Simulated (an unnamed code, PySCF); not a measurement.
# C5H4FN3: results and run times by method

C5H4FN3 (SMILES C=Cc1ncnc(F)n1) has 13 atoms, and is taken here as neutral and with spin multiplicity 1. A run at the CCSD(T)/def2-SVP level (146 basis functions) finished in 47 s in the unnamed code, on 4 threads of an Arm Neoverse V1.

Neighbour distances: C–F 1.32 Å, C–N 1.32 to 1.35 Å, C–C 1.34 to 1.47 Å, C–H 1.09 to 1.10 Å. Single points, computed with the unnamed code. Each run used 4 threads of an Arm Neoverse V1.

| Method | Basis | Energy (hartree) | Correlation energy (hartree) | Wall time | Notes |
| --- | --- | --- | --- | --- | --- |
| MP2 | def2-TZVPP (335 functions) | −456.21449 | −1.59068 | 11 s | 9 frozen orbitals |
| CCSD(T) | def2-SVP (146 functions) | −455.46997 | −1.37478 | 47 s | 9 frozen orbitals |

No ratio is drawn from the two times, since the runs differ in settings.

Another geometry was used too. Neighbour distances: C–F 1.32 Å, C–N 1.31 to 1.34 Å, C–C 1.33 to 1.45 Å, C–H 1.08 Å. NMR calculation with field gradients, computed with PySCF 2.14.0 (with in-house routines). Settings: pcSseg-1 (173 functions); density fitting; PBE0. Result: mean C shielding 22.5 ppm, mean H shielding 23.98 ppm, HOMO–LUMO gap 5.80 eV.

Neighbour distances: C–F 1.32 Å, C–N 1.31 to 1.34 Å, C–C 1.33 to 1.45 Å, C–H 1.08 Å. Single point, run with the unnamed code. Settings: def2-SVP (146 functions); no search from other starts. r²SCAN-D4 took 2.1 s on 4 threads of an Arm Neoverse V1. Result: energy −456.44043 hartree.

The CCSD(T)/def2-SVP run was launched with `dft run input.yaml --threads 4 --pin off --max-ram 7830MiB --events-out events.jsonl --progress --plain --runs-dir runs`.

Each time is the wall time of a single run on a shared host, where other jobs can slow it. The times of the unnamed code are those of a development build of December 2026. Unless noted, its times include a search for a lower state from other starts. Results belong to these settings; their convergence is not shown here.
